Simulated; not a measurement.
# GdCu5 at 3 levels of theory: results, times and hardware

The system is a crystal of composition GdCu5. A relaxation of cell and atoms at the r²SCAN level (6 atoms, 9×9×8 k mesh) finished in 2.4 min, on 8 threads of an Arm Neoverse V2.

Starting cell: 6 atoms, space group P6/mmm, edges of 5.134, 5.134 and 3.973 Å, angles of 90°, 90° and 120°, 15.11 Å³ per atom. Relaxations of cell and atoms, computed with an electronic-structure code. Further output: populations. Settings: a 9×9×8 k mesh; spin-polarised.

| Method | Basis | Relaxed volume (Å³/atom) | Gap (eV) | Net moment (μB) | Wall time | Hardware | Notes |
| --- | --- | --- | --- | --- | --- | --- | --- |
| PBE | PAW, 420 eV | 15.23 | none | 7.22 | 87 s | 8 threads, AMD EPYC 7R43 (Zen 3) | also fields on a grid |
| PBEsol | PAW, 420 eV | 14.41 | none | 7.27 | 51 s | 8 threads, Arm Neoverse V2 | also fields on a grid |
| r²SCAN | PAW, 500 eV | 14.68 | none | 7.54 | 2.4 min | 8 threads, Arm Neoverse V2 |  |

No ratio to PBE is drawn for r²SCAN, since the runs differ in hardware and settings.

The r²SCAN run was launched with `dft run input.yaml --threads 8 --pin off --max-ram 14336MiB --backend cpu --events-out ev --progress --plain --runs-dir out`.

Times are wall-clock times, each measured once on a shared host, where other jobs can slow it. The times of the program are those of a development build of December 2026. Some runs may not have reached the lowest state. Results belong to these settings; their convergence is not shown here.
